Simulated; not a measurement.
# Ta2O6: results and run times by method

Ta2O6 has 8 atoms, and is taken here as neutral and with spin multiplicity 1. A run at the CCSD(T)/def2-SVP level (148 basis functions) took 1.7 min, on 4 threads of an Arm Neoverse V2, building on an earlier run. Every run below took under five minutes.

Neighbour distances: Ta–Ta 2.69 Å, Ta–O 1.75 to 2.81 Å, O–O 1.47 Å. Single points, computed with an electronic-structure code. Settings: no search from other starts; core potential; started from an earlier run. Each run used 4 threads of an Arm Neoverse V2.

| Method | Basis | Energy (hartree) | Correlation energy (hartree) | HOMO–LUMO gap (eV) | Wall time | Notes |
| --- | --- | --- | --- | --- | --- | --- |
| PBE-D4 | def2-TZVP (266 functions) | −565.50583 | – | 3.14 | 3.4 s |  |
| B97M-V | def2-TZVP (266 functions) | −565.72733 | – | 3.72 | 15 s |  |
| r²SCAN-D4 | def2-TZVP (266 functions) | −565.72242 | – | 3.58 | 8.0 s |  |
| PBE0-D4 | def2-TZVP (266 functions) | −565.34677 | – | 5.59 | 4.7 s |  |
| ωB97M-V | def2-TZVP (266 functions) | −565.56142 | – | 10.06 | 16 s |  |
| B2PLYP | def2-TZVP (266 functions) | −565.34410 | – | – | 11 s | 6 frozen orbitals |
| MP2 | def2-TZVP (266 functions) | −564.51107 | −2.16857 | – | 6.5 s | 6 frozen orbitals |
| RPA@PBE | def2-TZVP (266 functions) | −565.25598 | −3.08939 | – | 13 s | 6 frozen orbitals |
| CCSD(T) | def2-SVP (148 functions) | −563.47563 | −1.75551 | – | 1.7 min | 6 frozen orbitals |

No ratio to PBE-D4/def2-TZVP is drawn for the higher levels, because of different settings or a start from an earlier run.

The CCSD(T)/def2-SVP run was launched with `dft run in.yaml --threads 4 --pin off --events-out ev --progress --plain --max-ram 4787MiB`.

Times are wall-clock times, each measured once on a host shared with other jobs, which makes it rough. The times of the program are those of a development build of December 2026. Results belong to these settings; their convergence is not shown here.
